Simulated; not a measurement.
# What r²SCAN and CAM-B3LYP cost for GeH2SF

GeH2SF (SMILES [F][GeH][SH]) has 5 atoms, and is taken here as neutral and with spin multiplicity 2. A geometry optimisation at the CAM-B3LYP-D4/def2-SVP level (74 basis functions) took 54 s, on 2 threads of an AMD EPYC 7B13 (Zen 3).

Neighbour distances at the start: Ge–S 2.19 Å, Ge–F 1.74 Å, Ge–H 1.53 Å, S–H 1.39 Å. Geometry optimisations, computed with an electronic-structure code. Settings: def2-SVP (74 functions); unrestricted.
- r²SCAN-D4: 99 s on 2 threads of an Arm Neoverse V1; energy −2575.72301 hartree, dipole 1.34 D
- CAM-B3LYP-D4: 54 s on 2 threads of an AMD EPYC 7B13 (Zen 3); energy −2575.89798 hartree, dipole 1.46 D

No ratio is drawn from the two times, since the runs differ in hardware and settings.

The CAM-B3LYP-D4 run was launched with `dft run input.yaml --threads 2 --pin off --max-ram 3072MiB --backend cpu --events-out ev --progress --plain --runs-dir out`.

Times are wall-clock times, each measured once on a shared host, where other jobs can slow it. The program was a development build of December 2026, and later builds may differ in speed. Unless noted, its times include a search for a lower state from other starts. Results belong to these settings; their convergence is not shown here.
